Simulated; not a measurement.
# CF2NSn: results and run times by method

CF2NSn (SMILES N#[C][Sn]([F])[F]) has 5 atoms, and is taken here as neutral and with spin multiplicity 2. A run at the CCSD(T)/def2-TZVPP level (174 basis functions) took 5.2 min, on 4 threads of an Arm Neoverse V1.

Neighbour distances: Sn–F 1.91 Å, Sn–C 2.12 Å, C–N 1.15 Å. Single points, computed with an electronic-structure code. Settings: core potential. Each run used 4 threads of an Arm Neoverse V1.

| Method | Basis | Energy (hartree) | Correlation energy (hartree) | Dipole (D) | Wall time | Notes |
| --- | --- | --- | --- | --- | --- | --- |
| LDA | def2-TZVPP (174 functions) | −504.59528 | – | – | 1.2 s | unrestricted |
| revPBE-D4 | def2-TZVPP (174 functions) | −506.95548 | – | – | 2.2 s | unrestricted |
| B97M-V | def2-TZVPP (174 functions) | −506.90705 | – | – | 8.5 s | unrestricted |
| r²SCAN-D4 | def2-TZVPP (174 functions) | −506.93833 | – | 3.41 | 6.0 s | unrestricted; also forces |
| HF | def2-mTZVP (112 functions) | −504.88537 | – | – | 1.0 s | restricted open-shell; scalar-relativistic |
| HSE06-D4 | def2-TZVPP (174 functions) | −506.67799 | – | – | 3.6 s | unrestricted |
| PBE0-D4 | def2-TZVPP (174 functions) | −506.69192 | – | – | 3.2 s | unrestricted |
| r²SCAN0-D4 | def2-TZVPP (174 functions) | −506.85988 | – | – | 7.0 s | unrestricted |
| B2PLYP | def2-TZVPP (174 functions) | −506.61050 | – | – | 5.5 s | 8 frozen orbitals; unrestricted |
| MP2 | def2-QZVPP (310 functions) | −506.12745 | −1.40629 | – | 20 s | 8 frozen orbitals; unrestricted |
| RPA@PBE | def2-TZVPP (174 functions) | −506.27990 | −1.65918 | – | 6.5 s | 8 frozen orbitals; unrestricted |
| CCSD(T) | def2-TZVPP (174 functions) | −505.86230 | −1.15784 | – | 5.2 min | 8 frozen orbitals; unrestricted |

No ratio to LDA/def2-TZVPP is drawn for the higher levels, because of different settings or searches for a lower state.

The CCSD(T)/def2-TZVPP run was launched with `dft run in.yaml --threads 4 --pin off --events-out ev --progress --plain --max-ram 10444MiB`.

Times are wall-clock times, each measured once on a host shared with other jobs, which makes it rough. The times of the program are those of a development build of December 2026. Unless noted, its times include a search for a lower state from other starts. The results hold for the settings shown, and need not be converged.
